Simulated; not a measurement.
Al16C2N14: results and run times by method

The system is a supercell of composition Al16C2N14. A run at the HSE06 level (32 atoms, 1×1×1 shifted k mesh) took 15 s, on one NVIDIA H100 GPU and 4 threads of an AMD EPYC 7R13 (Zen 3).

Cell: 32 atoms, edges of 6.228, 6.228 and 9.967 Å, angles of 90°, 90° and 120°, 10.46 Å³ per atom. Single points with forces, populations and analysis of states, run with an electronic-structure code. Settings: a 1×1×1 shifted k mesh; no spin polarisation; symmetry off.

Method  Basis        Gap (eV)  Largest force (eV/Å)  Wall time  Hardware
r²SCAN  PAW, 500 eV  2.16      0.163                 8.5 s      4 threads, AMD EPYC 7R13 (Zen 3)
HSE06   PAW, 420 eV  3.10      0.195                 15 s       1 × NVIDIA H100 + 4 threads, AMD EPYC 7R13 (Zen 3)

No ratio is drawn from the two times, since the runs differ in hardware and settings.

The HSE06 run was launched with:
    dft run in.yaml --threads 4 --pin off --max-ram 61750MiB --runs-dir r --events-out ev --progress --plain --backend cuda --devices 0, --max-vram 37GiB

Each time is the wall time of a single run on a shared host, where other jobs can slow it. Other jobs may have used the GPU too. The times of the program are those of a development build of December 2026. Gaps lie between the cell's highest filled and lowest empty level on the k mesh. The 1×1×1 mesh is coarse, and a denser one would cost more. The results hold for the settings shown, and need not be converged.
